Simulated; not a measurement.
# WO: results and run times by method

WO has 2 atoms, and is taken here with a charge of +1 and with spin multiplicity 2. A run at the SC-NEVPT2(3,3)/def2-TZVPP level (87 basis functions) finished in 6.5 s, on one NVIDIA H100 GPU and 2 threads of an AMD EPYC 7R13 (Zen 3).

Neighbour distances: W–O 1.65 Å. Single points, run with an electronic-structure code. Settings: unrestricted; core potential.

| Method | Basis | Energy (hartree) | Correlation energy (hartree) | Wall time | Hardware | Notes |
| --- | --- | --- | --- | --- | --- | --- |
| PBE | def2-TZVPP (87 functions) | −141.94836 | – | 8.5 s | 1 thread, AMD EPYC 7R13 (Zen 3) |  |
| r²SCAN | def2-TZVPP (87 functions) | −141.98527 | – | 6.0 s | 1 thread, AMD EPYC 7R13 (Zen 3) | also forces |
| HF | def2-TZVPP (87 functions) | −140.96641 | – | 7.0 s | 1 thread, AMD EPYC 7R13 (Zen 3) |  |
| B3LYP | def2-TZVPP (87 functions) | −141.99890 | – | 3.1 s | 1 thread, AMD EPYC 7R13 (Zen 3) |  |
| BHLYP | def2-TZVPP (87 functions) | −141.80499 | – | 11 s | 1 thread, AMD EPYC 7R13 (Zen 3) |  |
| ωB97M-V | def2-TZVPP (87 functions) | −141.86053 | – | 33 s | 1 thread, AMD EPYC 7R13 (Zen 3) | also forces |
| B2PLYP | def2-TZVPP (87 functions) | −141.75137 | – | 15 s | 1 thread, AMD EPYC 7R13 (Zen 3) | 5 frozen orbitals |
| B2PLYP | def2-QZVPP (138 functions) | −141.76331 | – | 14 s | 1 × NVIDIA H100 + 2 threads, AMD EPYC 7R13 (Zen 3) | 5 frozen orbitals |
| MP2 | def2-QZVPP (138 functions) | −141.38689 | −0.41536 | 28 s | 1 thread, Arm Neoverse V1 | 5 frozen orbitals |
| RPA@PBE | def2-TZVPP (87 functions) | −141.52158 | −0.59289 | 10 s | 1 thread, AMD EPYC 7R13 (Zen 3) | 5 frozen orbitals |

No ratio to PBE/def2-TZVPP is drawn for the higher levels, because of different hardware or settings or searches for a lower state. ⟨S²⟩ of the unrestricted determinant reaches 1.84, against 0.75 for a pure spin state.

Another geometry was used too. Neighbour distances: W–O 2.25 Å. The geometry need not be a minimum. Single points, computed with an electronic-structure code. Settings: def2-TZVPP (87 functions); core potential.

| Method | Energy (hartree) | Wall time | Hardware | Notes |
| --- | --- | --- | --- | --- |
| PBE | −141.79272 | 26 s | 1 thread, AMD EPYC 7R13 (Zen 3) | unrestricted |
| SC-NEVPT2(3,3) | −141.12425 | 6.5 s | 1 × NVIDIA H100 + 2 threads, AMD EPYC 7R13 (Zen 3) | frozen core; restricted open-shell |

No cost ratio is given, since the runs differ in hardware and settings. ⟨S²⟩ of the unrestricted determinant reaches 2.41, against 0.75 for a pure spin state.

The SC-NEVPT2(3,3)/def2-TZVPP run was launched with `dft run in.yaml --threads 2 --pin off --events-out ev --progress --plain --max-ram 24576MiB --backend cuda --devices 0, --max-vram 18GiB`.

Each time is the wall time of a single run on a shared host, where other jobs can slow it. Other jobs may have used the GPU too. The times of the program are those of a development build of December 2026. Unless noted, its times include a search for a lower state from other starts. Results belong to these settings; their convergence is not shown here.
